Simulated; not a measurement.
How long does r²SCAN take for Li4Sr3Sb4?

The system is a crystal of composition Li4Sr3Sb4. A relaxation of cell and atoms at the r²SCAN level (11 atoms, 5×5×5 k mesh) took 48 s, on 4 threads of an AMD EPYC 9R45 (Zen 5). Every run below took under five minutes.

Starting cell: 11 atoms, space group Immm, edges of 9.096 Å, angles of 148.9°, 131.3° and 58.9°, 26.35 Å³ per atom. Relaxations of cell and atoms, run with an electronic-structure code. Settings: no spin polarisation.

Method  Basis                         k mesh  Relaxed volume (Å³/atom)  Gap (eV)  Wall time  Hardware
PBE     PAW, 420 eV                   4×4×4   26.28                     none      1.7 min    1 thread, Arm Neoverse V2
r²SCAN  PAW (an earlier set), 500 eV  5×5×5   26.18                     none      48 s       4 threads, AMD EPYC 9R45 (Zen 5)

No cost ratio is given, since the runs differ in hardware and settings.

The r²SCAN run was launched with:
    dft run input.yaml --threads 4 --pin off --max-ram 10240MiB --backend cpu --events-out ev --progress --plain --runs-dir out

Times are wall-clock times, each measured once on a shared host, where other jobs can slow it. The program was a development build of December 2026, and later builds may differ in speed. The results hold for the settings shown, and need not be converged.
